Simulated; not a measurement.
# C2H8BN: results and run times by method

C2H8BN has 12 atoms, and is taken here as neutral and with spin multiplicity 1. A run at the CCSD(T)/def2-TZVPP level (236 basis functions) took 6.6 min, on 2 threads of an Arm Neoverse V2. Every run below took under ten minutes.

Neighbour distances include: C–N 1.50 Å, B–N 1.61 Å, C–C 1.50 Å, B–C 1.57 Å. Single points, computed with an electronic-structure code. Each run used 2 threads of an Arm Neoverse V2.

| Method | Basis | Energy (hartree) | Correlation energy (hartree) | HOMO–LUMO gap (eV) | Dipole (D) | Wall time | Notes |
| --- | --- | --- | --- | --- | --- | --- | --- |
| LDA | def2-TZVPP (236 functions) | −159.16862 | – | 5.80 | – | 1.4 s |  |
| BLYP-D4 | def2-TZVPP (236 functions) | −160.60472 | – | 5.65 | – | 2.5 s |  |
| B97M-V | def2-TZVPP (236 functions) | −160.68075 | – | 6.32 | – | 10 s |  |
| r²SCAN-D4 | def2-TZVPP (236 functions) | −160.57818 | – | 6.76 | 3.59 | 5.5 s | also forces |
| HSE06-D4 | def2-TZVPP (236 functions) | −160.47381 | – | 7.14 | – | 3.1 s |  |
| LC-ωPBE | def2-TZVPP (236 functions) | −160.58240 | – | 12.74 | – | 2.9 s |  |
| PBE0-D4 | def2-TZVPP (236 functions) | −160.48452 | – | 7.91 | – | 2.9 s |  |
| B2PLYP | def2-TZVPP (236 functions) | −160.52594 | – | – | – | 5.5 s | 4 frozen orbitals |
| MP2 | def2-QZVPP (468 functions) | −160.30486 | −0.72780 | – | – | 27 s | 4 frozen orbitals |
| RPA@PBE | def2-TZVPP (236 functions) | −160.68641 | −1.15383 | – | – | 6.5 s | 4 frozen orbitals |
| CCSD(T) | def2-TZVPP (236 functions) | −160.32328 | −0.75395 | – | – | 6.6 min | 4 frozen orbitals |

With matching settings and hardware, B2PLYP/def2-TZVPP took about 3.8 times as long as LDA/def2-TZVPP, RPA@PBE/def2-TZVPP about 4.5 times and CCSD(T)/def2-TZVPP about 270 times. No ratio to LDA/def2-TZVPP is drawn for r²SCAN-D4/def2-TZVPP or MP2/def2-QZVPP, since the runs differ in settings.

The CCSD(T)/def2-TZVPP run was launched with `dft run in.yaml --threads 2 --pin off --events-out ev --progress --plain --max-ram 4352MiB`.

Times are wall-clock times, each measured once on a host shared with other jobs, which makes it rough. The times of the program are those of a development build of December 2026. Unless noted, its times include a search for a lower state from other starts. Results belong to these settings; their convergence is not shown here.
